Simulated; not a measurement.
# C2H8O2Sn at 2 levels of theory: results, times and hardware

C2H8O2Sn has 13 atoms, and is taken here as neutral and with spin multiplicity 1. A run at the r²SCAN-D4/def2-SVP level (122 basis functions) finished in 2.1 s, on 2 threads of an Arm Neoverse V2. Every run below took under ten seconds.

Neighbour distances include: Sn–O 2.54 Å, C–O 1.37 to 1.42 Å, Sn–H 1.82 to 1.85 Å, O–H 0.97 Å. Single points, computed with an electronic-structure code. Each one ran with 2 threads of an Arm Neoverse V2.

| Method | Basis | Energy (hartree) | Wall time | Notes |
| --- | --- | --- | --- | --- |
| r²SCAN-D4 | def2-SVP (122 functions) | −445.49764 | 2.1 s | no search from other starts; core potential |
| HF | STO-3G (55 functions) | −6190.35735 | 0.42 s |  |

No ratio is drawn from the two times, since the runs differ in settings.

The r²SCAN-D4/def2-SVP run was launched with `dft run input.yaml --threads 2 --pin off --max-ram 4350MiB --events-out events.jsonl --progress --plain --runs-dir runs`.

Each time is the wall time of a single run on a shared host, where other jobs can slow it. The program was a development build of December 2026, and later builds may differ in speed. Unless noted, its times include a search for a lower state from other starts. The results hold for the settings shown, and need not be converged.
